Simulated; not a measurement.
C2H5AlO at 11 levels of theory: results, times and hardware

C2H5AlO (SMILES [CH3][AlH][CH]=O) has 9 atoms, and is taken here as neutral and with spin multiplicity 1. A run at the CCSD(T)/def2-TZVPP level (205 basis functions) finished in 69 s, on 2 threads of an Arm Neoverse V1. Every run below took under five minutes.

Neighbour distances: Al–C 1.94 to 2.03 Å, C–O 1.21 Å, Al–H 1.59 Å, C–H 1.09 to 1.12 Å. Single points, computed with an electronic-structure code. Each run used 2 threads of an Arm Neoverse V1.

Method      Basis                       Energy (hartree)  Correlation energy (hartree)  HOMO–LUMO gap (eV)  Dipole (D)  Wall time  Notes
LDA         def2-TZVPP (205 functions)  −394.55950        –                             1.65                –           1.4 s
BLYP-D4     def2-TZVPP (205 functions)  −396.87754        –                             1.83                –           2.2 s
B97M-V      def2-TZVPP (205 functions)  −396.83123        –                             2.32                –           10 s
r²SCAN-D4   def2-TZVPP (205 functions)  −396.79302        –                             2.21                1.75        4.9 s      also forces
HSE06-D4    def2-TZVPP (205 functions)  −396.60145        –                             3.36                –           3.2 s
PBE0-D4     def2-TZVPP (205 functions)  −396.61600        –                             4.14                –           2.9 s
r²SCANh-D4  def2-TZVPP (205 functions)  −396.78206        –                             3.11                –           5.5 s
B2PLYP      def2-TZVPP (205 functions)  −396.67049        –                             –                   –           5.5 s      8 frozen orbitals
MP2         def2-QZVPP (391 functions)  −396.16750        −0.68697                      –                   –           20 s       8 frozen orbitals
RPA@PBE     def2-TZVPP (205 functions)  −396.48995        −1.06981                      –                   –           6.5 s      8 frozen orbitals
CCSD(T)     def2-TZVPP (205 functions)  −396.16775        −0.70160                      –                   –           69 s       8 frozen orbitals

At the same numerical settings on the same kind of machine, B2PLYP/def2-TZVPP took about 4.1 times as long as LDA/def2-TZVPP, RPA@PBE/def2-TZVPP about 4.8 times and CCSD(T)/def2-TZVPP about 51 times. No ratio to LDA/def2-TZVPP is drawn for r²SCAN-D4/def2-TZVPP or MP2/def2-QZVPP, since the runs differ in settings.

The CCSD(T)/def2-TZVPP run was launched with:
    dft run in.yaml --threads 2 --pin off --events-out ev --progress --plain --max-ram 4352MiB

Each time is the wall time of a single run on a shared host, where other jobs can slow it. The program was a development build of December 2026, and later builds may differ in speed. Unless noted, its times include a search for a lower state from other starts. Results belong to these settings; their convergence is not shown here.
